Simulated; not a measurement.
# What r²SCAN and CCSD(T) cost for C4H2F2S

C4H2F2S (SMILES Fc1ccc(F)s1) has 9 atoms, and is taken here as neutral and with spin multiplicity 1. A run at the CCSD(T)/def2-SVP level (112 basis functions) took 38 s, on 2 threads of an AMD EPYC (Zen 3). Every run below took under a minute.

Neighbour distances: C–S 1.75 Å, C–F 1.33 Å, C–C 1.36 to 1.44 Å, C–H 1.09 Å. Single points, run with an electronic-structure code. Each one ran with 2 threads of an AMD EPYC (Zen 3).

| Method | Basis | Energy (hartree) | Correlation energy (hartree) | Wall time | Notes |
| --- | --- | --- | --- | --- | --- |
| MP2 | def2-TZVPP (256 functions) | −750.43158 | −1.28684 | 25 s | 11 frozen orbitals |
| CCSD(T) | def2-SVP (112 functions) | −749.65742 | −1.07746 | 38 s | 11 frozen orbitals |

No ratio is drawn from the two times, since the runs differ in settings.

Another geometry was used too. Neighbour distances: C–S 1.73 Å, C–F 1.33 Å, C–C 1.35 to 1.42 Å, C–H 1.07 Å. Single point, computed with an electronic-structure code. Settings: def2-SVP (112 functions); no search from other starts. r²SCAN-D4 took 5.1 s on 2 threads of an AMD EPYC (Zen 3). Result: energy −750.87327 hartree, HOMO–LUMO gap 4.67 eV.

The CCSD(T)/def2-SVP run was launched with `dft run input.yaml --threads 2 --pin off --max-ram 5220MiB --events-out events.jsonl --progress --plain --runs-dir runs`.

Times are wall-clock times, each measured once on a shared host, where other jobs can slow it. The times of the program are those of a development build of December 2026. Unless noted, its times include a search for a lower state from other starts. The results hold for the settings shown, and need not be converged.
